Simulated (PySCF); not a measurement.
How long does PBE0 take for C6H5FO?

C6H5FO (SMILES C#CC=C(F)OC=C) has 13 atoms, and is taken here as neutral and with spin multiplicity 1. A TDDFT calculation at the PBE0/def2-SVPD level (206 basis functions) finished in 16 s in PySCF, on 1 thread of an Intel Xeon 6975P-C (Granite Rapids). Every run below took under a minute.

Neighbour distances: C–F 1.35 Å, C–O 1.33 to 1.37 Å, C–C 1.20 to 1.41 Å, C–H 1.05 to 1.08 Å. TDDFT calculations with polarisability, run with PySCF 2.14.0 (with in-house routines). Settings: density fitting. Hardware for each run: 1 thread of an Intel Xeon 6975P-C (Granite Rapids).

Method  Basis                      Lowest singlet excitation (eV)  HOMO–LUMO gap (eV)  Wall time  Notes
OPBE    6-311G** (174 functions)   4.87                            3.88                15 s       1 singlet and 2 triplets; Tamm–Dancoff
PBE0    def2-SVPD (206 functions)  5.43                            5.75                16 s       6 singlets; Tamm–Dancoff

No cost ratio is given, since the runs differ in settings.

Times are wall-clock times, each measured once on a shared host, where other jobs can slow it. The results hold for the settings shown, and need not be converged.
